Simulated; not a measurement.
# CH4InN: results and run times by method

CH4InN has 7 atoms, and is taken here as neutral and with spin multiplicity 1. A run at the CCSD(T)/def2-TZVPP level (168 basis functions) finished in 13 s, on 8 threads of an AMD EPYC 7R43 (Zen 3).

Neighbour distances: In–N 2.08 Å, C–N 1.44 Å, N–H 1.01 Å, C–H 1.10 Å. The geometry need not be a minimum. Single points, computed with an electronic-structure code. Settings: core potential. Hardware for each run: 8 threads of an AMD EPYC 7R43 (Zen 3).

| Method | Basis | Energy (hartree) | Correlation energy (hartree) | HOMO–LUMO gap (eV) | Wall time | Notes |
| --- | --- | --- | --- | --- | --- | --- |
| LDA | def2-TZVPP (168 functions) | −284.29694 | – | – | 0.60 s |  |
| PBE-D4 | def2-TZVPP (168 functions) | −285.33284 | – | – | 0.80 s |  |
| B97M-V | def2-TZVPP (168 functions) | −285.43703 | – | – | 2.4 s |  |
| r²SCAN-D4 | def2-TZVPP (168 functions) | −285.45936 | – | – | 1.3 s |  |
| B3LYP-D4 | def2-TZVPP (168 functions) | −285.53138 | – | – | 1.1 s |  |
| PBE0-D4 | def2-TZVPP (168 functions) | −285.33518 | – | 4.41 | 1.0 s |  |
| ωB97M-V | def2-TZVPP (168 functions) | −285.34508 | – | – | 2.5 s |  |
| B2PLYP | def2-TZVPP (168 functions) | −285.15381 | – | – | 1.8 s | 6 frozen orbitals |
| MP2 | def2-QZVPP (316 functions) | −284.78630 | −0.88116 | – | 4.3 s | 6 frozen orbitals |
| RPA@PBE | def2-TZVPP (168 functions) | −284.88075 | −1.02206 | – | 2.4 s | 6 frozen orbitals |
| CCSD(T) | def2-TZVPP (168 functions) | −284.60194 | −0.70290 | – | 13 s | 6 frozen orbitals |

With matching settings and hardware, B2PLYP/def2-TZVPP took about 0.75 times as long as B97M-V/def2-TZVPP, RPA@PBE/def2-TZVPP about as long and CCSD(T)/def2-TZVPP about 5.2 times. A ratio under one can come from fewer iterations or a quieter host. No ratio to B97M-V/def2-TZVPP is drawn for MP2/def2-QZVPP, since the runs differ in settings.

The CCSD(T)/def2-TZVPP run was launched with `dft run in.yaml --threads 8 --pin off --events-out ev --progress --plain --max-ram 19148MiB`.

Times are wall-clock times, each measured once on a host shared with other jobs, which makes it rough. The times of the program are those of a development build of December 2026. Unless noted, its times include a search for a lower state from other starts. The results hold for the settings shown, and need not be converged.
